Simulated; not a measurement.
The cost of calculations on Si4H12O4ClF

Si4H12O4ClF has 22 atoms, and is taken here as neutral and with spin multiplicity 1. A run at the CCSD(T)/def2-TZVPP level (533 basis functions) took 41 s, on one NVIDIA H100 GPU and 11 threads of an AMD EPYC 7R13 (Zen 3). Every run below took under a minute.

Neighbour distances include: Si–Cl 2.07 Å, Si–F 1.68 Å, Si–O 1.64 to 1.79 Å, Si–H 1.47 to 1.49 Å. No bond of normal length joins Si4H10O3ClF and H2O, which come within 1.55 Å. Single points, computed with an electronic-structure code.

Method     Basis                       Energy (hartree)  Correlation energy (hartree)  HOMO–LUMO gap (eV)  Wall time  Hardware                                             Notes
BLYP-D4    def2-TZVPP (533 functions)  −2026.65927       –                             –                   2.2 s      1 × NVIDIA H100 + 11 threads, AMD EPYC 7R13 (Zen 3)
PBE-D4     def2-TZVPP (533 functions)  −2025.49766       –                             –                   2.2 s      1 × NVIDIA H100 + 11 threads, AMD EPYC 7R13 (Zen 3)
B97M-V     def2-TZVPP (533 functions)  −2026.17032       –                             –                   2.8 s      1 × NVIDIA H100 + 11 threads, AMD EPYC 7R13 (Zen 3)
r²SCAN-D4  def2-TZVPP (533 functions)  −2026.39728       –                             –                   2.3 s      1 × NVIDIA H100 + 11 threads, AMD EPYC 7R13 (Zen 3)
HF         STO-3G (82 functions)       −1997.57115       –                             –                   0.50 s     11 threads, AMD EPYC 7R13 (Zen 3)
B3LYP-D4   def2-TZVPP (533 functions)  −2026.85468       –                             –                   2.3 s      1 × NVIDIA H100 + 11 threads, AMD EPYC 7R13 (Zen 3)
PBE0-D4    def2-TZVPP (533 functions)  −2025.66083       –                             8.10                2.3 s      1 × NVIDIA H100 + 11 threads, AMD EPYC 7R13 (Zen 3)
ωB97M-V    def2-TZVPP (533 functions)  −2026.48423       –                             –                   3.4 s      1 × NVIDIA H100 + 11 threads, AMD EPYC 7R13 (Zen 3)
B2PLYP     def2-TZVPP (533 functions)  −2025.85311       –                             –                   3.2 s      1 × NVIDIA H100 + 11 threads, AMD EPYC 7R13 (Zen 3)  30 frozen orbitals
MP2        def2-QZVPP (995 functions)  −2023.87081       −2.09541                      –                   6.0 s      1 × NVIDIA H100 + 11 threads, AMD EPYC 7R13 (Zen 3)  30 frozen orbitals
RPA@PBE    def2-TZVPP (533 functions)  −2024.69877       −3.14319                      –                   3.9 s      1 × NVIDIA H100 + 11 threads, AMD EPYC 7R13 (Zen 3)  30 frozen orbitals
CCSD(T)    def2-TZVPP (533 functions)  −2023.79046       −2.08508                      –                   41 s       1 × NVIDIA H100 + 11 threads, AMD EPYC 7R13 (Zen 3)  30 frozen orbitals

No ratio to PBE-D4/def2-TZVPP is drawn for the higher levels, because of different settings or a GPU on a shared host.

The CCSD(T)/def2-TZVPP run was launched with:
    dft run in.yaml --threads 11 --pin off --events-out ev --progress --plain --max-ram 166912MiB --backend cuda --devices 0, --max-vram 75GiB

Times are wall-clock times, each measured once on a host shared with other jobs, which makes it rough. The times of the program are those of a development build of December 2026. Unless noted, its times include a search for a lower state from other starts. The results hold for the settings shown, and need not be converged.
